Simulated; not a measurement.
# How long does CCSD(T) take for C7H8S?

C7H8S (SMILES C=CC1=CCC(S)=C1) has 16 atoms, and is taken here as neutral and with spin multiplicity 1. A run at the CCSD(T)/def2-SVP level (156 basis functions) took 2.3 min, on 2 threads of an Intel Xeon at 2.5 GHz (Skylake/Cascade Lake).

Neighbour distances: C–S 1.76 Å, C–C 1.35 to 1.51 Å, S–H 1.36 Å, C–H 1.10 to 1.11 Å. Single points, run with an electronic-structure code. Each one ran with 2 threads of an Intel Xeon at 2.5 GHz (Skylake/Cascade Lake).

| Method | Basis | Energy (hartree) | Correlation energy (hartree) | Wall time | Notes |
| --- | --- | --- | --- | --- | --- |
| MP2 | def2-TZVPP (371 functions) | −668.61083 | −1.29772 | 73 s | 12 frozen orbitals |
| CCSD(T) | def2-SVP (156 functions) | −668.05599 | −1.17426 | 2.3 min | 12 frozen orbitals |

No cost ratio is given, since the runs differ in settings.

Another geometry was used too. Neighbour distances: C–S 1.75 Å, C–C 1.33 to 1.50 Å, S–H 1.33 Å, C–H 1.07 to 1.09 Å. Single point, run with an electronic-structure code. Settings: def2-SVP (156 functions); no search from other starts. r²SCAN-D4 took 7.2 s on 2 threads of an Intel Xeon at 2.5 GHz (Skylake/Cascade Lake). Result: energy −669.18683 hartree, HOMO–LUMO gap 3.23 eV.

The CCSD(T)/def2-SVP run was launched with `dft run input.yaml --threads 2 --pin off --max-ram 5220MiB --events-out events.jsonl --progress --plain --runs-dir runs`.

Times are wall-clock times, each measured once on a shared host, where other jobs can slow it. The program was a development build of December 2026, and later builds may differ in speed. Unless noted, its times include a search for a lower state from other starts. Results belong to these settings; their convergence is not shown here.
